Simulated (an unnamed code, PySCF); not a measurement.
C4NiO4: results and run times by method

C4NiO4 has 9 atoms, and is taken here as neutral and with spin multiplicity 1. A run at the RPA@PBE/def2-TZVP level (293 basis functions) needed 3.8 s in the unnamed code, on 4 threads of an AMD EPYC 9R45 (Zen 5), building on an earlier run.

Neighbour distances: Ni–C 1.81 Å, C–O 1.14 Å. Single points, computed with the unnamed code. Each run used one NVIDIA H100 GPU and 1 thread of an AMD EPYC 7R13 (Zen 3).

Method   Basis                       Energy (hartree)  Correlation energy (hartree)  Wall time  Notes
PBE      def2-TZVP (293 functions)   −1961.25801       –                             3.9 s      unrestricted
r²SCAN   def2-TZVP (293 functions)   −1961.72788       –                             4.8 s      unrestricted
HF       def2-SVP (143 functions)    −1957.11198       –                             28 s       unrestricted
B3LYP    def2-TZVP (293 functions)   −1961.97108       –                             5.0 s      unrestricted
PBE0     def2-TZVP (293 functions)   −1961.17576       –                             6.5 s      unrestricted
ωB97M-V  def2-TZVP (293 functions)   −1961.73664       –                             11 s       unrestricted
B2PLYP   def2-TZVP (293 functions)   −1961.41182       –                             10 s       17 frozen orbitals; unrestricted
MP2      def2-QZVPP (556 functions)  −1960.33375       −2.42163                      8.5 s      17 frozen orbitals

No ratio to PBE/def2-TZVP is drawn for the higher levels, because of different settings or searches for a lower state. ⟨S²⟩ of the unrestricted determinant reaches 0.72, against 0.00 for a pure spin state. A busy host probably lengthened the run of HF/def2-SVP.

Another geometry was used too. Neighbour distances: Ni–C 1.82 Å, C–O 1.13 Å. Single points, computed with PySCF 2.14.0. Settings: density fitting. Hardware for each run: 2 threads of an AMD EPYC 9R45 (Zen 5).

Method     Basis                       Energy (hartree)  Correlation energy (hartree)  HOMO–LUMO gap (eV)  Notes
PBE-D4     def2-TZVPP (312 functions)  −1961.26824       –                             4.40
r²SCAN-D4  def2-TZVPP (312 functions)  −1961.73125       –                             4.71
PBE0-D4    def2-TZVPP (312 functions)  −1961.18576       –                             6.66
B2PLYP     def2-TZVPP (312 functions)  −1961.55024       –                             –                   13 frozen orbitals
MP2        def2-TZVPP (312 functions)  −1960.53655       −2.66989                      –                   13 frozen orbitals
CCSD(T)    def2-SVP (143 functions)    −1958.93871       −1.83172                      –                   13 frozen orbitals

Another geometry was used too. Neighbour distances: Ni–C 1.81 to 1.82 Å, C–O 1.15 Å. Single points, run with the unnamed code. Settings: def2-TZVP (293 functions); no search from other starts; started from an earlier run. Each one ran with 4 threads of an AMD EPYC 9R45 (Zen 5).

Method   Energy (hartree)  Correlation energy (hartree)  HOMO–LUMO gap (eV)  Wall time  Notes
PBE-D4   −1961.26875       –                             4.35                1.2 s
RPA@PBE  −1960.95192       −3.26372                      –                   3.8 s      13 frozen orbitals

No ratio is drawn from the two times, because of a start from an earlier run.

The RPA@PBE/def2-TZVP run was launched with:
    dft run in.yaml --threads 4 --pin off --events-out ev --progress --plain --max-ram 8704MiB

Each time is the wall time of a single run on a host shared with other jobs, which makes it rough. Other jobs may have used the GPU too. The times of the unnamed code are those of a development build of December 2026. Unless noted, its times include a search for a lower state from other starts. The results hold for the settings shown, and need not be converged.
